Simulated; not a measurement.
# Cd6O6: results and run times by method

Cd6O6 has 12 atoms, and is taken here with a charge of +1 and with spin multiplicity 2. A run at the PBE0-D4/def2-TZVP level (426 basis functions) needed 16 s, on one NVIDIA H100 GPU and 2 threads of an AMD EPYC 7R13 (Zen 3). Every run below took under a minute.

Neighbour distances: Cd–Cd 3.33 Å, Cd–O 1.96 Å. Single points, computed with an electronic-structure code. Settings: def2-TZVP (426 functions); unrestricted; no search from other starts; density fitting; core potential. Hardware for each run: one NVIDIA H100 GPU and 2 threads of an AMD EPYC 7R13 (Zen 3).
- PBE-D4 (started from an earlier run): 7.0 s; energy −1457.50951 hartree
- LC-ωPBE (started from an earlier run): 22 s; energy −1457.65984 hartree
- PBE0-D4: 16 s; energy −1457.34500 hartree

No ratio to PBE-D4 is drawn for LC-ωPBE or PBE0-D4, because of different settings or a start from an earlier run.

The PBE0-D4 run was launched with `dft run in.yaml --threads 2 --pin off --events-out ev --progress --plain --max-ram 32768MiB --backend cuda --devices 0, --max-vram 18GiB`.

Times are wall-clock times, each measured once on a host shared with other jobs, which makes it rough. Other jobs may have used the GPU too. The times of the program are those of a development build of December 2026. Results belong to these settings; their convergence is not shown here.
